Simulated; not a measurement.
# Timings for C39H27F3O: PBE, PBE0 and more

C39H27F3O has 70 atoms, and is taken here with a charge of −1 and with spin multiplicity 2. A run at the PBE0-D4/def2-SVP level (737 basis functions) finished in 25 s, on one NVIDIA H100 GPU and 2 threads of an AMD EPYC 7R13 (Zen 3). Every run below took under a minute.

Neighbour distances: C–F 1.32 to 1.35 Å, C–O 1.36 to 1.41 Å, C–C 1.36 to 1.48 Å, C–H 1.10 to 1.11 Å. Single points, run with an electronic-structure code. Settings: def2-SVP (737 functions); unrestricted; no search from other starts; density fitting. Each one ran with one NVIDIA H100 GPU and 2 threads of an AMD EPYC 7R13 (Zen 3).

| Method | Energy (hartree) | Wall time | Notes |
| --- | --- | --- | --- |
| PBE-D4 | −1873.69773 | 13 s | started from an earlier run |
| PBE0-D4 | −1873.80531 | 25 s |  |
| r²SCANh-D4 | −1874.74751 | 20 s | started from an earlier run |

No ratio to PBE-D4 is drawn for PBE0-D4 or r²SCANh-D4, because of different settings or a start from an earlier run. The highest filled level lies above zero in at least one run, where the extra charge is then held only by the finite basis.

The PBE0-D4 run was launched with `dft run in.yaml --threads 2 --pin off --events-out ev --progress --plain --max-ram 32768MiB --backend cuda --devices 0, --max-vram 18GiB`.

Each time is the wall time of a single run on a host shared with other jobs, which makes it rough. Other jobs may have used the GPU too. The program was a development build of December 2026, and later builds may differ in speed. Results belong to these settings; their convergence is not shown here.
